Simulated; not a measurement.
# C4H12MoS at 3 levels of theory: results, times and hardware

C4H12MoS has 18 atoms, and is taken here as neutral and with spin multiplicity 3, which need not be its ground state. A run at the PBE0-D4/def2-TZVP level (273 basis functions) finished in 54 s, on 4 threads of an Arm Neoverse V1. Every run below took under a minute.

Neighbour distances: Mo–S 2.12 Å, Mo–C 2.11 to 2.19 Å, C–H 1.10 to 1.12 Å. Single points, run with an electronic-structure code. Settings: def2-TZVP (273 functions); unrestricted; no search from other starts; core potential. Each run used 4 threads of an Arm Neoverse V1.

| Method | Energy (hartree) | Wall time | Notes |
| --- | --- | --- | --- |
| PBE-D4 | −625.69280 | 15 s | started from an earlier run |
| r²SCAN-D4 | −625.96065 | 54 s | started from an earlier run |
| PBE0-D4 | −625.68755 | 54 s |  |

No ratio to PBE-D4 is drawn for r²SCAN-D4 or PBE0-D4, because of different settings or a start from an earlier run.

The PBE0-D4 run was launched with `dft run in.yaml --threads 4 --pin off --events-out ev --progress --plain --max-ram 4787MiB`.

Each time is the wall time of a single run on a host shared with other jobs, which makes it rough. The times of the program are those of a development build of December 2026. The results hold for the settings shown, and need not be converged.
